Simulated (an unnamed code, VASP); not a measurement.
# OF2: results and run times by method

The system is a crystal of composition OF2. A relaxation of cell and atoms at the r²SCAN+rVV10 level (3 atoms, 10×10×10 k mesh) needed 43 s in the unnamed code, on 2 threads of an AMD EPYC 7R13 (Zen 3).

Starting cell: 3 atoms, space group R-3m, edges of 5.035 Å, angles of 34.6°, 12.23 Å³ per atom. Relaxation of cell and atoms, computed with the unnamed code. Further output: fields on a grid. Settings: plane waves to 500 eV with PAW; a 10×10×10 k mesh; no spin polarisation. r²SCAN+rVV10 took 43 s on 2 threads of an AMD EPYC 7R13 (Zen 3). Result: relaxed volume 10.49 Å³/atom, no gap.

The cell is the same as at the start above. Single point with forces and stress, computed with VASP 6.6.1. Settings: plane waves to 600 eV with PAW (F, O); an 8×8×8 k mesh; no spin polarisation; PBEsol. Result: no gap, pressure −0.4 GPa, largest force 0.011 eV/Å.

The r²SCAN+rVV10 run was launched with `dft run input.yaml --threads 2 --pin off --max-ram 29491MiB --backend cpu --events-out ev --progress --plain --runs-dir out`.

Times are wall-clock times, each measured once on a host shared with other jobs, which makes it rough. The unnamed code was a development build of December 2026, and later builds may differ in speed. Results belong to these settings; their convergence is not shown here.
